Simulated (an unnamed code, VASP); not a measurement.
# Sn23O47: PBEsol and HSE06

The system is a supercell of composition Sn23O47. A run at the HSE06 level (70 atoms, 1×1×1 shifted k mesh) needed 35 s in the unnamed code, on one NVIDIA GB200 GPU and 8 threads of an Arm Neoverse V2.

Cell: 70 atoms, edges of 9.538, 9.538 and 9.636 Å, angles of 90°, 12.52 Å³ per atom. Single point with forces, populations and analysis of states, run with the unnamed code. Settings: plane waves to 420 eV with PAW; a 1×1×1 shifted k mesh; no spin polarisation; symmetry off. HSE06 took 35 s on one NVIDIA GB200 GPU and 8 threads of an Arm Neoverse V2. Result: gap 0.40 eV, largest force 0.368 eV/Å.

The cell is the same as above. Single point with forces and stress, computed with VASP 6.6.1. Settings: plane waves to 520 eV with PAW (O, Sn_d); a 1×1×1 shifted k mesh; no spin polarisation; symmetry off; PBEsol with 1 MPI rank on an Intel Xeon Platinum 8259CL (Cascade Lake). Result: pressure 1.6 GPa, largest force 0.071 eV/Å.

The HSE06 run was launched with `dft run in.yaml --threads 8 --pin off --max-ram 118750MiB --runs-dir r --events-out ev --progress --plain --backend cuda --devices 0, --max-vram 170GiB`.

Times are wall-clock times, each measured once on a shared host, where other jobs can slow it. Other jobs may have used the GPU too. The times of the unnamed code are those of a development build of December 2026. Gaps lie between the cell's highest filled and lowest empty level on the k mesh. Results belong to these settings; their convergence is not shown here.
